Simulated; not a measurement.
# Timings for Cs2SiAs2: PBE and r²SCAN

The system is a crystal of composition Cs2SiAs2. A run at the r²SCAN level (10 atoms, 6×6×6 k mesh) needed 1.7 min, on 2 threads of an Arm Neoverse V2.

Cell: 10 atoms, space group Ibam, edges of 8.857 Å, angles of 128.7°, 68.9° and 137.3°, 36.15 Å³ per atom. Single points with forces, stress and bands on a path, computed with an electronic-structure code. Settings: a 6×6×6 k mesh; no spin polarisation. Each run used 2 threads of an Arm Neoverse V2.

| Method | Basis | Gap (eV) | Pressure (GPa) | Largest force (eV/Å) | Wall time |
| --- | --- | --- | --- | --- | --- |
| PBE | PAW, 420 eV | 1.12 | 0.7 | 0.241 | 48 s |
| r²SCAN | PAW, 500 eV | 1.45 | 0.0 | 0.002 | 1.7 min |

No cost ratio is given, since the runs differ in settings.

The r²SCAN run was launched with `dft run input.yaml --threads 2 --pin off --max-ram 3686MiB --backend cpu --events-out ev --progress --plain --runs-dir out`.

Times are wall-clock times, each measured once on a host shared with other jobs, which makes it rough. The times of the program are those of a development build of December 2026. Gaps are read on the k mesh, which can miss the band edges. Results belong to these settings; their convergence is not shown here.
